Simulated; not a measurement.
# CH6BISi: results and run times by method

CH6BISi (SMILES C[BH2-][SiH+]I) has 10 atoms, and is taken here as neutral and with spin multiplicity 1. A run at the r²SCAN-D4/def2-SVP level (102 basis functions) finished in 1.6 s, on 2 threads of an Intel Xeon at 2.7 GHz. Every run below took under ten seconds.

Neighbour distances include: Si–I 2.49 Å, B–Si 1.95 Å, B–C 1.66 Å, Si–H 1.47 Å. Single points, computed with an electronic-structure code. Each run used 2 threads of an Intel Xeon at 2.7 GHz.
- r²SCAN-D4 (def2-SVP, 102 functions; no search from other starts; core potential): 1.6 s; energy −653.63827 hartree
- HF (STO-3G, 52 functions): 0.57 s; energy −7201.54854 hartree

No ratio is drawn from the two times, since the runs differ in settings.

The r²SCAN-D4/def2-SVP run was launched with `dft run input.yaml --threads 2 --pin off --max-ram 4350MiB --events-out events.jsonl --progress --plain --runs-dir runs`.

Each time is the wall time of a single run on a host shared with other jobs, which makes it rough. The program was a development build of December 2026, and later builds may differ in speed. Unless noted, its times include a search for a lower state from other starts. The results hold for the settings shown, and need not be converged.
